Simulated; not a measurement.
# How long does r²SCAN take for C4H8OSi2?

C4H8OSi2 (SMILES OC1=CC([SiH3])=C[SiH2]1) has 15 atoms, and is taken here as neutral and with spin multiplicity 1. A run at the r²SCAN-D4/def2-SVP level (146 basis functions) took 4.8 s, on 2 threads of an Arm Neoverse V1. Every run below took under ten seconds.

Neighbour distances include: Si–C 1.87 to 1.90 Å, C–O 1.36 Å, C–C 1.34 to 1.46 Å, Si–H 1.46 to 1.47 Å. Single points, computed with an electronic-structure code. Each run used 2 threads of an Arm Neoverse V1.
- r²SCAN-D4 (def2-SVP, 146 functions; no search from other starts): 4.8 s; energy −810.85662 hartree, HOMO–LUMO gap 2.97 eV
- HF (STO-3G, 51 functions): 0.36 s; energy −799.27976 hartree

No ratio is drawn from the two times, since the runs differ in settings.

The r²SCAN-D4/def2-SVP run was launched with `dft run input.yaml --threads 2 --pin off --max-ram 5220MiB --events-out events.jsonl --progress --plain --runs-dir runs`.

Each time is the wall time of a single run on a shared host, where other jobs can slow it. The program was a development build of December 2026, and later builds may differ in speed. Unless noted, its times include a search for a lower state from other starts. Results belong to these settings; their convergence is not shown here.
